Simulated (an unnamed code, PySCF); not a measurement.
What CCSD(T) cost for C6H8Ge

C6H8Ge (SMILES C=CC1=[CH][GeH2][CH]=C1) has 15 atoms, and is taken here as neutral and with spin multiplicity 1. A run at the CCSD(T)/def2-SVP level (156 basis functions) took 41 s in the unnamed code, on 4 threads of an Arm Neoverse V2.

Neighbour distances: Ge–C 1.94 to 1.95 Å, C–C 1.33 to 1.47 Å, Ge–H 1.50 Å, C–H 1.08 Å. TDDFT calculations with polarisability, run with PySCF 2.14.0 (with in-house routines). Settings: density fitting.

Method  Basis                      Lowest singlet excitation (eV)  HOMO–LUMO gap (eV)  Notes
B97-D   6-311G** (200 functions)   3.93                            3.10                1 singlet and 2 triplets
PBE0    def2-SVPD (222 functions)  4.24                            4.90                6 singlets and 2 triplets; also fields on a grid

Another geometry was used too. Neighbour distances: Ge–C 1.95 to 1.96 Å, C–C 1.35 to 1.49 Å, Ge–H 1.55 Å, C–H 1.10 Å. Single points, computed with the unnamed code. Each one ran with 4 threads of an Arm Neoverse V2.

Method   Basis                       Energy (hartree)  Correlation energy (hartree)  Wall time  Notes
MP2      def2-TZVPP (346 functions)  −2308.45727       −1.21137                      11 s       15 frozen orbitals
CCSD(T)  def2-SVP (156 functions)    −2307.84394       −1.11475                      41 s       15 frozen orbitals

No ratio is drawn from the two times, since the runs differ in settings.

Neighbour distances: Ge–C 1.94 to 1.95 Å, C–C 1.33 to 1.47 Å, Ge–H 1.50 Å, C–H 1.08 Å. Single point, computed with the unnamed code. Settings: def2-SVP (156 functions); no search from other starts. r²SCAN-D4 took 2.1 s on 4 threads of an Arm Neoverse V2. Result: energy −2309.80751 hartree.

The CCSD(T)/def2-SVP run was launched with:
    dft run input.yaml --threads 4 --pin off --max-ram 7830MiB --events-out events.jsonl --progress --plain --runs-dir runs

Times are wall-clock times, each measured once on a host shared with other jobs, which makes it rough. The unnamed code was a development build of December 2026, and later builds may differ in speed. Unless noted, its times include a search for a lower state from other starts. The results hold for the settings shown, and need not be converged.
